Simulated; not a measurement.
# How long does CCSD(T) take for AlSiNH5?

AlSiNH5 has 8 atoms, and is taken here with a charge of +1 and with spin multiplicity 1. A run at the CCSD(T)/def2-TZVPP level (185 basis functions) needed 21 s, on 2 threads of an Intel Xeon Platinum 8488C (Sapphire Rapids). Every run below took under a minute.

Neighbour distances include: Al–Si 2.41 Å, Si–N 1.97 Å, Al–N 1.89 Å, Si–H 1.66 Å. Single points, run with an electronic-structure code. Settings: def2-TZVPP (185 functions). Hardware for each run: 2 threads of an Intel Xeon Platinum 8488C (Sapphire Rapids).
- PBE-D4: 2.0 s; energy −589.12124 hartree
- r²SCAN-D4: 3.4 s; energy −589.38754 hartree
- B3LYP-D4: 2.1 s; energy −589.52886 hartree
- PBE0-D4: 2.3 s; energy −589.17522 hartree, HOMO–LUMO gap 6.10 eV
- ωB97M-V: 5.5 s; energy −589.40962 hartree
- CCSD(T) (11 frozen orbitals): 21 s; energy −588.48144 hartree, correlation energy −0.46037 hartree

At the same numerical settings on the same kind of machine, r²SCAN-D4 took about 1.7 times as long as PBE-D4, ωB97M-V about 2.8 times and CCSD(T) about 10 times.

The CCSD(T) run was launched with `dft run in.yaml --threads 2 --pin off --events-out ev --progress --plain --max-ram 4352MiB`.

Times are wall-clock times, each measured once on a shared host, where other jobs can slow it. The times of the program are those of a development build of December 2026. Unless noted, its times include a search for a lower state from other starts. Results belong to these settings; their convergence is not shown here.
